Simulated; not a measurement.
# Timings for PtS2: PBE, HSE06 and more

The system is a crystal of composition PtS2. A run at the HSE06 level (6 atoms, 4×4×4 k mesh) took 26 s, on 4 threads of an Arm Neoverse V2. Every run below took under five minutes.

Cell: 6 atoms, space group I4_1/amd, edges of 6.712 Å, angles of 139.1°, 139.1° and 59.3°, 21.42 Å³ per atom. Single points with forces and stress, computed with an electronic-structure code. Settings: no spin polarisation.

| Method | Basis | k mesh | Gap (eV) | Pressure (GPa) | Largest force (eV/Å) | Wall time | Hardware | Notes |
| --- | --- | --- | --- | --- | --- | --- | --- | --- |
| PBE | PAW, 420 eV | 8×8×8 | none | 2.3 | 0.002 | 8.6 s | 2 threads, AMD EPYC 7R13 (Zen 3) | also bands on a path and fields on a grid |
| r²SCAN | PAW, 500 eV | 6×6×6 | none | 0.1 | 0.025 | 11 s | 2 threads, Arm Neoverse V2 |  |
| HSE06 | PAW, 420 eV | 4×4×4 | none | −1.7 | 0.163 | 26 s | 4 threads, Arm Neoverse V2 |  |
| PBE0 | PAW, 420 eV | 4×4×4 | none | −1.9 | 0.173 | 91 s | 1 × NVIDIA H100 + 2 threads, AMD EPYC 7R13 (Zen 3) |  |

No ratio to PBE is drawn for r²SCAN, HSE06 or PBE0, since the runs differ in hardware and settings.

Starting cell: 6 atoms, space group I4_1/amd, edges of 6.805 Å, angles of 139.4°, 139.4° and 58.7°, 21.99 Å³ per atom. Relaxations of cell and atoms, computed with an electronic-structure code. Settings: an 8×8×8 k mesh; no spin polarisation. Each one ran with 2 threads of an AMD EPYC 7R13 (Zen 3).

| Method | Basis | Relaxed volume (Å³/atom) | Gap (eV) | Wall time | Notes |
| --- | --- | --- | --- | --- | --- |
| LDA | PAW, 420 eV | 20.71 | none | 26 s | also fields on a grid |
| r²SCAN | PAW, 500 eV | 21.42 | none | 35 s |  |

No cost ratio is given, since the runs differ in settings.

The HSE06 run was launched with `dft run input.yaml --threads 4 --pin off --max-ram 4608MiB --backend cpu --events-out ev --progress --plain --runs-dir out`.

Each time is the wall time of a single run on a host shared with other jobs, which makes it rough. Other jobs may have used the GPU too. The times of the program are those of a development build of December 2026. The 4×4×4 mesh is coarse, and a denser one would cost more. Results belong to these settings; their convergence is not shown here.
